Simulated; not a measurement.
# The cost of calculations on KSnF3

The system is a crystal of composition KSnF3. A run at the HSE06 level (5 atoms, 4×4×4 k mesh) needed 36 s, on 4 threads of an Arm Neoverse V1. Every run below took under a minute.

Cell: 5 atoms, space group Pm-3m, edges of 4.660 Å, angles of 90°, 20.24 Å³ per atom. Single points with forces and stress, run with an electronic-structure code. Settings: no spin polarisation.

| Method | Basis | k mesh | Gap (eV) | Pressure (GPa) | Wall time | Hardware | Notes |
| --- | --- | --- | --- | --- | --- | --- | --- |
| PBE | PAW, 420 eV | 6×6×6 | 1.61 | 2.0 | 1.7 s | 4 threads, Arm Neoverse V1 | also bands on a path |
| r²SCAN | PAW, 500 eV | 4×4×4 | 1.83 | 0.1 | 3.0 s | 2 threads, Arm Neoverse V1 |  |
| HSE06 | PAW, 420 eV | 4×4×4 | 2.36 | 1.1 | 36 s | 4 threads, Arm Neoverse V1 | also bands on a path |

No ratio to PBE is drawn for r²SCAN or HSE06, since the runs differ in hardware or settings.

The HSE06 run was launched with `dft run input.yaml --threads 4 --pin off --max-ram 4608MiB --backend cpu --events-out ev --progress --plain --runs-dir out`.

Times are wall-clock times, each measured once on a shared host, where other jobs can slow it. The times of the program are those of a development build of December 2026. Gaps are read on the k mesh, which can miss the band edges. The results hold for the settings shown, and need not be converged.
